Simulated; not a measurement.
# What PBE and CCSD(T) cost for C4H6Se

C4H6Se (SMILES C1=C[Se]CC1) has 11 atoms, and is taken here as neutral and with spin multiplicity 1. A run at the CCSD(T)/def2-TZVPP level (256 basis functions) took 3.0 min, on 4 threads of an Intel Xeon Platinum 8488C (Sapphire Rapids).

Neighbour distances: C–Se 1.89 to 1.96 Å, C–C 1.33 to 1.52 Å, C–H 1.08 to 1.10 Å. Single points, run with an electronic-structure code. Hardware for each run: 4 threads of an Intel Xeon Platinum 8488C (Sapphire Rapids).

| Method | Basis | Energy (hartree) | Correlation energy (hartree) | HOMO–LUMO gap (eV) | Dipole (D) | Wall time | Notes |
| --- | --- | --- | --- | --- | --- | --- | --- |
| PBE-D4 | def2-TZVPP (256 functions) | −2557.06291 | – | 3.82 | 1.52 | 2.4 s | also forces |
| r²SCAN-D4 | def2-TZVPP (256 functions) | −2557.51987 | – | 4.21 | 1.64 | 3.8 s | also forces |
| PBE0-D4 | def2-TZVPP (256 functions) | −2557.15911 | – | 5.81 | – | 3.1 s |  |
| ωB97M-V | def2-TZVPP (256 functions) | −2557.41380 | – | 9.88 | 1.60 | 11 s | also forces |
| ωB97X-V | def2-TZVPP (256 functions) | −2557.36002 | – | 10.18 | – | 7.0 s |  |
| B2PLYP | def2-TZVPP (256 functions) | −2557.10051 | – | – | – | 7.0 s | 13 frozen orbitals |
| MP2 | def2-QZVPP (497 functions) | −2556.16927 | −1.27617 | – | – | 30 s | 13 frozen orbitals |
| CCSD(T) | def2-TZVPP (256 functions) | −2555.84631 | −1.00734 | – | – | 3.0 min | 13 frozen orbitals |

With matching settings and hardware, r²SCAN-D4/def2-TZVPP took about 1.6 times as long as PBE-D4/def2-TZVPP, and ωB97M-V/def2-TZVPP about 4.5 times. No ratio to PBE-D4/def2-TZVPP is drawn for the other higher levels, since the runs differ in settings.

The CCSD(T)/def2-TZVPP run was launched with `dft run in.yaml --threads 4 --pin off --events-out ev --progress --plain --max-ram 10444MiB`.

Times are wall-clock times, each measured once on a shared host, where other jobs can slow it. The times of the program are those of a development build of December 2026. Unless noted, its times include a search for a lower state from other starts. The results hold for the settings shown, and need not be converged.
